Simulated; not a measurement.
# What HF and r²SCAN cost for B2SiHOF

B2SiHOF (SMILES O=[SiH]B=BF) has 6 atoms, and is taken here as neutral and with spin multiplicity 1. A run at the r²SCAN-D4/def2-SVP level (79 basis functions) finished in 1.5 s, on 1 thread of an Intel Xeon 6975P-C (Granite Rapids).

Neighbour distances include: Si–O 1.52 Å, B–Si 1.90 Å, B–F 1.29 Å, B–B 1.48 Å. Single points, run with an electronic-structure code. Each run used 1 thread of an Intel Xeon 6975P-C (Granite Rapids).

| Method | Basis | Energy (hartree) | HOMO–LUMO gap (eV) | Wall time | Notes |
| --- | --- | --- | --- | --- | --- |
| r²SCAN-D4 | def2-SVP (79 functions) | −514.35700 | 0.26 | 1.5 s | no search from other starts |
| HF | STO-3G (30 functions) | −506.61459 | – | 0.26 s |  |

No cost ratio is given, since the runs differ in settings.

The r²SCAN-D4/def2-SVP run was launched with `dft run input.yaml --threads 1 --pin off --max-ram 2610MiB --events-out events.jsonl --progress --plain --runs-dir runs`.

Times are wall-clock times, each measured once on a host shared with other jobs, which makes it rough. The program was a development build of December 2026, and later builds may differ in speed. Unless noted, its times include a search for a lower state from other starts. Results belong to these settings; their convergence is not shown here.
